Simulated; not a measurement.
# What PBE and CCSD(T) cost for LiAlBH3

LiAlBH3 has 6 atoms, and is taken here as neutral and with spin multiplicity 1. A run at the CCSD(T)/def2-TZVPP level (134 basis functions) needed 6.5 s, on 2 threads of an Intel Xeon Platinum 8175M (Skylake).

Neighbour distances: Al–B 2.14 Å, Li–B 1.98 Å, B–H 1.24 Å, Li–H 1.92 Å. Single points, run with an electronic-structure code. Settings: def2-TZVPP (134 functions). Each one ran with 2 threads of an Intel Xeon Platinum 8175M (Skylake).

| Method | Energy (hartree) | Correlation energy (hartree) | HOMO–LUMO gap (eV) | Wall time | Notes |
| --- | --- | --- | --- | --- | --- |
| PBE-D4 | −276.37767 | – | – | 1.7 s |  |
| r²SCAN-D4 | −276.52527 | – | – | 2.3 s |  |
| B3LYP-D4 | −276.62871 | – | – | 2.1 s |  |
| PBE0-D4 | −276.41184 | – | 2.66 | 1.7 s |  |
| ωB97M-V | −276.53354 | – | – | 5.5 s |  |
| CCSD(T) | −276.05439 | −0.28829 | – | 6.5 s | 6 frozen orbitals |

With matching settings and hardware, r²SCAN-D4 took about 1.3 times as long as PBE-D4, ωB97M-V about 3.2 times and CCSD(T) about 3.8 times.

The CCSD(T) run was launched with `dft run in.yaml --threads 2 --pin off --events-out ev --progress --plain --max-ram 4352MiB`.

Times are wall-clock times, each measured once on a shared host, where other jobs can slow it. The times of the program are those of a development build of December 2026. Unless noted, its times include a search for a lower state from other starts. Results belong to these settings; their convergence is not shown here.
